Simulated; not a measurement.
# The cost of calculations on CH4AlBNa

CH4AlBNa (SMILES [CH2][B][AlH2].[Na]) has 8 atoms, and is taken here as neutral and with spin multiplicity 2. A run at the r²SCAN-D4/def2-SVP level (81 basis functions) needed 6.3 s, on 1 thread of an Arm Neoverse V1. Every run below took under ten seconds.

Neighbour distances: Al–B 2.00 Å, B–C 1.41 Å, Al–H 1.59 to 1.62 Å, C–H 1.09 Å. No bond of normal length joins CH4AlB and Na, which come within 3.15 Å. Single points, run with an electronic-structure code. Settings: unrestricted. Hardware for each run: 1 thread of an Arm Neoverse V1.
- r²SCAN-D4 (def2-SVP, 81 functions; no search from other starts): 6.3 s; energy −469.70134 hartree
- HF (STO-3G, 32 functions): 0.32 s; energy −462.75515 hartree

No cost ratio is given, since the runs differ in settings. ⟨S²⟩ of the unrestricted determinant reaches 1.09, against 0.75 for a pure spin state.

The r²SCAN-D4/def2-SVP run was launched with `dft run input.yaml --threads 1 --pin off --max-ram 2610MiB --events-out events.jsonl --progress --plain --runs-dir runs`.

Each time is the wall time of a single run on a host shared with other jobs, which makes it rough. The times of the program are those of a development build of December 2026. Unless noted, its times include a search for a lower state from other starts. Results belong to these settings; their convergence is not shown here.
